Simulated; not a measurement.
# Timings for Al2H2OF: PBE, CCSD(T) and more

Al2H2OF has 6 atoms, and is taken here with a charge of −1 and with spin multiplicity 1. A run at the CCSD(T)/def2-TZVPPD level (210 basis functions) took 77 s, on 2 threads of an Arm Neoverse V2. Every run below took under five minutes.

Neighbour distances: Al–Al 2.62 Å, Al–O 1.72 to 1.77 Å, Al–H 1.66 Å, F–H 0.96 Å. No bond of normal length joins Al2HO and HF, which come within 2.40 Å. Single points, computed with an electronic-structure code. Settings: def2-TZVPPD (210 functions). Hardware for each run: 2 threads of an Arm Neoverse V2.
- PBE-D4: 2.5 s; energy −660.89374 hartree
- r²SCAN-D4: 5.5 s; energy −661.19559 hartree
- B3LYP-D4: 3.5 s; energy −661.38688 hartree
- PBE0-D4: 3.5 s; energy −660.92637 hartree, HOMO–LUMO gap 2.99 eV
- ωB97M-V: 13 s; energy −661.25007 hartree
- CCSD(T) (12 frozen orbitals): 77 s; energy −660.18405 hartree, correlation energy −0.71810 hartree

With matching settings and hardware, r²SCAN-D4 took about 2.2 times as long as PBE-D4, ωB97M-V about 5.1 times and CCSD(T) about 31 times.

The CCSD(T) run was launched with `dft run in.yaml --threads 2 --pin off --events-out ev --progress --plain --max-ram 4352MiB`.

Times are wall-clock times, each measured once on a shared host, where other jobs can slow it. The program was a development build of December 2026, and later builds may differ in speed. Unless noted, its times include a search for a lower state from other starts. The results hold for the settings shown, and need not be converged.
